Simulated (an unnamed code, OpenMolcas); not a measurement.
# The cost of calculations on CH3BO2

CH3BO2 has 7 atoms, and is taken here as neutral and with spin multiplicity 1. A run at the CCSD(T)/def2-TZVPP level (166 basis functions) took 7.5 s in the unnamed code, on 2 threads of an Arm Neoverse V1.

Neighbour distances include: C–O 1.43 Å, B–O 1.38 Å, B–C 1.87 Å, C–H 1.09 Å. Single points, run with the unnamed code. Hardware for each run: 2 threads of an Arm Neoverse V1.

| Method | Basis | Energy (hartree) | Correlation energy (hartree) | HOMO–LUMO gap (eV) | Dipole (D) | Wall time | Notes |
| --- | --- | --- | --- | --- | --- | --- | --- |
| LDA | def2-TZVPP (166 functions) | −213.63029 | – | 7.06 | – | 0.85 s |  |
| BLYP-D4 | def2-TZVPP (166 functions) | −215.30110 | – | 7.03 | – | 1.5 s |  |
| B97M-V | def2-TZVPP (166 functions) | −215.30979 | – | 7.79 | – | 6.5 s |  |
| r²SCAN-D4 | def2-TZVPP (166 functions) | −215.23143 | – | 7.83 | 1.05 | 3.3 s | also forces |
| HSE06-D4 | def2-TZVPP (166 functions) | −215.09494 | – | 8.91 | – | 2.0 s |  |
| PBE0-D4 | def2-TZVPP (166 functions) | −215.10560 | – | 9.69 | – | 1.8 s |  |
| r²SCAN0-D4 | def2-TZVPP (166 functions) | −215.20319 | – | 10.23 | – | 3.1 s |  |
| PBE-QIDH | def2-TZVPP (166 functions) | −215.07221 | – | – | – | 3.1 s | 4 frozen orbitals |
| MP2 | def2-QZVPP (318 functions) | −214.95640 | −0.77911 | – | – | 11 s | 4 frozen orbitals |
| RPA@PBE | def2-TZVPP (166 functions) | −215.26123 | −1.14075 | – | – | 3.2 s | 4 frozen orbitals |
| CCSD(T) | def2-TZVPP (166 functions) | −214.93714 | −0.77002 | – | – | 7.5 s | 4 frozen orbitals |

On like hardware and at like settings, PBE-QIDH/def2-TZVPP took about 2.1 times as long as BLYP-D4/def2-TZVPP, RPA@PBE/def2-TZVPP about 2.1 times and CCSD(T)/def2-TZVPP about 5.0 times. No ratio to BLYP-D4/def2-TZVPP is drawn for r²SCAN-D4/def2-TZVPP or MP2/def2-QZVPP, since the runs differ in settings.

Another geometry was used too. Neighbour distances include: C–O 1.41 Å, B–O 1.38 Å, B–C 1.88 Å, C–H 1.09 Å. Single points, computed with OpenMolcas 26.06. Hardware for each run: 1 thread of an Intel Xeon Platinum 8375C (Ice Lake).

| Method | Basis | Energy (hartree) | Correlation energy (hartree) | HOMO–LUMO gap (eV) | Dipole (D) | Notes |
| --- | --- | --- | --- | --- | --- | --- |
| BLYP | def2-TZVP (142 functions) | −215.28964 | – | 6.98 | 0.95 | also forces |
| HF | def2-SVP (71 functions) | −213.91042 | – | 17.37 | 0.81 | also forces |
| PBE0 | def2-SVP (71 functions) | −214.85192 | – | 9.77 | 1.03 | also forces |
| MP2 | 6-31G* (62 functions) | −214.62013 | −0.54541 | – | – | 4 frozen orbitals |

The CCSD(T)/def2-TZVPP run was launched with `dft run in.yaml --threads 2 --pin off --events-out ev --progress --plain --max-ram 4352MiB`.

Times are wall-clock times, each measured once on a host shared with other jobs, which makes it rough. The unnamed code was a development build of December 2026, and later builds may differ in speed. Unless noted, its times include a search for a lower state from other starts. The results hold for the settings shown, and need not be converged.
